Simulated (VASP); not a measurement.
# Timings for CeCr2B2C: LDA, PBE0 and more

The system is a crystal of composition CeCr2B2C. A run at the PBE0 level (6 atoms, 3×3×3 k mesh) needed 18 min in VASP, with 1 MPI rank on an AMD EPYC 9R14 (Zen 4).

Cell: 6 atoms, space group P4/mmm, edges of 3.763, 3.763 and 4.956 Å, angles of 90°, 11.70 Å³ per atom. Single points with forces and stress, computed with VASP 6.6.1. Settings: plane waves to 520 eV with PAW (B, C, Ce, Cr_pv); no spin polarisation.

| Method | k mesh | Gap (eV) | Pressure (GPa) | Largest force (eV/Å) | Wall time | Hardware |
| --- | --- | --- | --- | --- | --- | --- |
| LDA | 5×5×4 | none | −9.3 | 0.099 | 1.7 min | 1 MPI rank, AMD EPYC 7R43 (Zen 3) |
| revPBE | 5×5×4 | none | 3.3 | 0.331 | 76 s | 1 MPI rank, AMD EPYC 7R43 (Zen 3) |
| r²SCAN | 6×6×5 | none | −0.4 | 0.226 | 9.0 min | 1 MPI rank, Intel Xeon Platinum 8259CL (Cascade Lake) |

No ratio to LDA is drawn for r²SCAN, since the runs differ in hardware and settings. The time of r²SCAN includes a first step with PBE, which took 2.5 min. A busy host probably lengthened the runs of LDA and revPBE.

Starting cell: 6 atoms, space group P4/mmm, edges of 3.800, 3.800 and 5.006 Å, angles of 90°, 12.05 Å³ per atom. Relaxation of cell and atoms, computed with VASP 6.6.1. Settings: plane waves to 600 eV with PAW (B, C, Ce, Cr_pv); a 5×5×4 k mesh; no spin polarisation. r²SCAN took 34 min with 1 MPI rank on an Intel Xeon Platinum 8124M (Skylake/Cascade Lake). Result: relaxed volume 11.61 Å³/atom, no gap.

The time of r²SCAN includes a first step with PBE, which took 57 s.

Another cell: 6 atoms, space group P4/mmm, edges of 3.739, 3.739 and 4.925 Å, angles of 90°, 11.48 Å³ per atom. Single point with forces, stress and fields on a grid, run with VASP 6.6.1. Settings: plane waves to 520 eV with PAW (B, C, Ce, Cr_pv); a 3×3×3 k mesh; no spin polarisation. PBE0 took 18 min with 1 MPI rank on an AMD EPYC 9R14 (Zen 4). Result: no gap, pressure −4.4 GPa, largest force 0.590 eV/Å.

The forces show that the atoms are well away from equilibrium. The time of PBE0 includes a first step with PBE, which took 20 s. A busy host probably lengthened the run of PBE0.

Each step of the PBE0 run was launched with `mpirun -np 1 vasp_std > vasp.out`.

Each time is the wall time of a single run on a shared host, where other jobs can slow it. The 3×3×3 mesh is coarse, and a denser one would cost more. The results hold for the settings shown, and need not be converged.
